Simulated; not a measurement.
# What HF and r²SCAN cost for CF2Si2

CF2Si2 (SMILES F[Si]C#[Si]F) has 5 atoms, and is taken here as neutral and with spin multiplicity 1. A run at the r²SCAN-D4/def2-SVP level (78 basis functions) needed 1.3 s, on 1 thread of an Intel Xeon 6975P-C (Granite Rapids).

Neighbour distances: Si–F 1.60 to 1.68 Å, Si–C 1.70 to 1.88 Å. Single points, computed with an electronic-structure code. Each one ran with 1 thread of an Intel Xeon 6975P-C (Granite Rapids).

| Method | Basis | Energy (hartree) | HOMO–LUMO gap (eV) | Wall time | Notes |
| --- | --- | --- | --- | --- | --- |
| r²SCAN-D4 | def2-SVP (78 functions) | −816.17284 | 2.35 | 1.3 s | no search from other starts |
| HF | STO-3G (33 functions) | −804.43280 | – | 0.20 s |  |

No cost ratio is given, since the runs differ in settings.

The r²SCAN-D4/def2-SVP run was launched with `dft run input.yaml --threads 1 --pin off --max-ram 2610MiB --events-out events.jsonl --progress --plain --runs-dir runs`.

Times are wall-clock times, each measured once on a shared host, where other jobs can slow it. The times of the program are those of a development build of December 2026. Unless noted, its times include a search for a lower state from other starts. The results hold for the settings shown, and need not be converged.
